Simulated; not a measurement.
# What PBE and PBE0 cost for AgSe2

AgSe2 has 3 atoms, and is taken here with a charge of +1 and with spin multiplicity 1. A run at the PBE0-D4/def2-TZVP level (136 basis functions) finished in 2.0 s, on 4 threads of an Arm Neoverse V2, building on an earlier run.

Neighbour distances: Ag–Se 2.49 Å, Se–Se 2.26 Å. Single points, run with an electronic-structure code. Settings: no search from other starts. Hardware for each run: 4 threads of an Arm Neoverse V2.
- PBE-D4 (def2-TZVP, 136 functions; core potential; started from an earlier run): 1.3 s; energy −4949.14477 hartree
- r²SCAN-D4 (def2-TZVP, 136 functions; core potential; started from an earlier run): 3.6 s; energy −4949.86169 hartree
- HF (STO-3G, 63 functions; also forces): 0.65 s; energy −9893.46024 hartree
- PBE0-D4 (def2-TZVP, 136 functions; core potential; started from an earlier run): 2.0 s; energy −4949.26631 hartree, HOMO–LUMO gap 1.61 eV

No ratio to PBE-D4/def2-TZVP is drawn for r²SCAN-D4/def2-TZVP or PBE0-D4/def2-TZVP, because of a start from an earlier run.

The PBE0-D4/def2-TZVP run was launched with `dft run in.yaml --threads 4 --pin off --events-out ev --progress --plain --max-ram 3916MiB`.

Each time is the wall time of a single run on a host shared with other jobs, which makes it rough. The program was a development build of December 2026, and later builds may differ in speed. Results belong to these settings; their convergence is not shown here.
